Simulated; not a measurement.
# C4H8GeO at 2 levels of theory: results, times and hardware

C4H8GeO (SMILES C=[C]([GeH3])C=CO) has 14 atoms, and is taken here as neutral and with spin multiplicity 1. A run at the r²SCAN-D4/def2-SVP level (142 basis functions) needed 3.3 s, on 2 threads of an Arm Neoverse V1.

Neighbour distances include: Ge–C 1.96 Å, C–O 1.36 Å, C–C 1.33 to 1.44 Å, Ge–H 1.49 to 1.50 Å. Single points, computed with an electronic-structure code. Each run used 2 threads of an Arm Neoverse V1.
- r²SCAN-D4 (def2-SVP, 142 functions; no search from other starts): 3.3 s; energy −2308.83462 hartree, HOMO–LUMO gap 4.06 eV
- HF (STO-3G, 51 functions): 0.34 s; energy −2279.79990 hartree

No ratio is drawn from the two times, since the runs differ in settings.

The r²SCAN-D4/def2-SVP run was launched with `dft run input.yaml --threads 2 --pin off --max-ram 5220MiB --events-out events.jsonl --progress --plain --runs-dir runs`.

Each time is the wall time of a single run on a shared host, where other jobs can slow it. The program was a development build of December 2026, and later builds may differ in speed. Unless noted, its times include a search for a lower state from other starts. Results belong to these settings; their convergence is not shown here.
